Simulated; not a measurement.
# GaSiH3ClF at 2 levels of theory: results, times and hardware

GaSiH3ClF (SMILES F[SiH](Cl)[GaH2]) has 7 atoms, and is taken here as neutral and with spin multiplicity 1. A run at the CCSD(T)/def2-SVP level (97 basis functions) took 8.4 s, on 1 thread of an Intel Xeon 6975P-C (Granite Rapids). Every run below took under ten seconds.

Neighbour distances include: Ga–Si 2.39 Å, Si–Cl 2.09 Å, Si–F 1.63 Å, Ga–H 1.56 Å. Single points, computed with an electronic-structure code. Hardware for each run: 1 thread of an Intel Xeon 6975P-C (Granite Rapids).
- MP2 (def2-TZVPP, 205 functions; 20 frozen orbitals): 6.0 s; energy −2773.82302 hartree, correlation energy −0.78560 hartree
- CCSD(T) (def2-SVP, 97 functions; 20 frozen orbitals): 8.4 s; energy −2773.05837 hartree, correlation energy −0.66650 hartree

No ratio is drawn from the two times, since the runs differ in settings.

The CCSD(T)/def2-SVP run was launched with `dft run input.yaml --threads 1 --pin off --max-ram 2610MiB --events-out events.jsonl --progress --plain --runs-dir runs`.

Each time is the wall time of a single run on a host shared with other jobs, which makes it rough. The times of the program are those of a development build of December 2026. Unless noted, its times include a search for a lower state from other starts. The results hold for the settings shown, and need not be converged.
